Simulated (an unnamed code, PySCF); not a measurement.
# C3H6BrCl at 5 levels of theory: results, times and hardware

C3H6BrCl (SMILES CCC(Cl)Br) has 11 atoms, and is taken here as neutral and with spin multiplicity 1. A run at the CCSD(T)/def2-SVP level (122 basis functions) needed 12 s in the unnamed code, on 2 threads of an Intel Xeon 6975P-C (Granite Rapids).

Neighbour distances: C–Br 1.96 Å, C–Cl 1.78 Å, C–C 1.52 Å, C–H 1.09 Å. TDDFT calculations with polarisability, run with PySCF 2.14.0 (with in-house routines). Settings: density fitting. Hardware for each run: 1 thread of an Arm Neoverse V1.

| Method | Basis | Lowest singlet excitation (eV) | HOMO–LUMO gap (eV) | Notes |
| --- | --- | --- | --- | --- |
| OLYP | Sadlej pVTZ (222 functions) | 5.35 | 5.10 | 3 singlets and 5 triplets |
| PBE0 | def2-SVPD (176 functions) | 5.83 | 7.38 | 6 singlets and 2 triplets |

Another geometry was used too. Neighbour distances: C–Br 1.98 Å, C–Cl 1.80 Å, C–C 1.52 Å, C–H 1.09 to 1.10 Å. Single points, run with the unnamed code. Each one ran with 2 threads of an Intel Xeon 6975P-C (Granite Rapids).

| Method | Basis | Energy (hartree) | Correlation energy (hartree) | Wall time | Notes |
| --- | --- | --- | --- | --- | --- |
| MP2 | def2-TZVPP (267 functions) | −3150.06078 | −0.99495 | 6.6 s | 17 frozen orbitals |
| CCSD(T) | def2-SVP (122 functions) | −3149.33442 | −0.87246 | 12 s | 17 frozen orbitals |

No cost ratio is given, since the runs differ in settings.

Neighbour distances: C–Br 1.96 Å, C–Cl 1.78 Å, C–C 1.52 Å, C–H 1.09 Å. Single point, computed with the unnamed code. Settings: def2-SVP (122 functions); no search from other starts. r²SCAN-D4 took 1.2 s on 2 threads of an Intel Xeon 6975P-C (Granite Rapids). Result: energy −3151.63646 hartree, HOMO–LUMO gap 5.85 eV.

The CCSD(T)/def2-SVP run was launched with `dft run input.yaml --threads 2 --pin off --max-ram 5220MiB --events-out events.jsonl --progress --plain --runs-dir runs`.

Each time is the wall time of a single run on a shared host, where other jobs can slow it. The unnamed code was a development build of December 2026, and later builds may differ in speed. Unless noted, its times include a search for a lower state from other starts. Results belong to these settings; their convergence is not shown here.
